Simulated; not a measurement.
# Sn2SiH3: results and run times by method

Sn2SiH3 (SMILES [SiH2]1[Sn]=[SnH]1) has 6 atoms, and is taken here as neutral and with spin multiplicity 2. A run at the r²SCAN-D4/def2-SVP level (85 basis functions) finished in 6.9 s, on 1 thread of an Intel Xeon Platinum 8259CL (Cascade Lake). Every run below took under a minute.

Neighbour distances: Sn–Sn 2.85 Å, Sn–Si 2.56 to 2.84 Å, Sn–H 1.82 Å, Si–H 1.47 Å. Single points, run with an electronic-structure code. Settings: unrestricted. Each run used 1 thread of an Intel Xeon Platinum 8259CL (Cascade Lake).
- r²SCAN-D4 (def2-SVP, 85 functions; no search from other starts; core potential): 6.9 s; energy −719.90178 hartree
- HF (STO-3G, 66 functions): 24 s; energy −12213.84297 hartree

No ratio is drawn from the two times, since the runs differ in settings. ⟨S²⟩ of the unrestricted determinant reaches 1.07, against 0.75 for a pure spin state.

The r²SCAN-D4/def2-SVP run was launched with `dft run input.yaml --threads 1 --pin off --max-ram 2610MiB --events-out events.jsonl --progress --plain --runs-dir runs`.

Each time is the wall time of a single run on a host shared with other jobs, which makes it rough. The program was a development build of December 2026, and later builds may differ in speed. Unless noted, its times include a search for a lower state from other starts. The results hold for the settings shown, and need not be converged.
